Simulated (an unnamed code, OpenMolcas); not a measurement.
# How long does PBE0 take for NSF3?

NSF3 has 5 atoms, and is taken here with a charge of −1 and with spin multiplicity 2. A run at the PBE0/def2-TZVPD level (203 basis functions) needed 11 s in the unnamed code, on 2 threads of an Intel Xeon at 2.5 GHz (Skylake/Cascade Lake).

Neighbour distances: S–F 1.55 Å, N–S 1.41 Å. Single point, run with OpenMolcas 26.06. Settings: ANO-RCC-VDZP (74 functions); restricted open-shell; DKH2; CCSD(T) (9 frozen orbitals). Result: energy −752.50410 hartree.

Another geometry was used too. Neighbour distances: S–F 1.61 Å, N–S 1.43 Å. Single point, run with the unnamed code. Settings: def2-TZVPD (203 functions); unrestricted; no search from other starts. PBE0 took 11 s on 2 threads of an Intel Xeon at 2.5 GHz (Skylake/Cascade Lake). Result: energy −752.07182 hartree.

The PBE0/def2-TZVPD run was launched with `dft run input.yaml --threads 2 --pin off --max-ram 4350MiB --events-out events.jsonl --progress --plain --runs-dir runs`.

Times are wall-clock times, each measured once on a host shared with other jobs, which makes it rough. The times of the unnamed code are those of a development build of December 2026. Results belong to these settings; their convergence is not shown here.
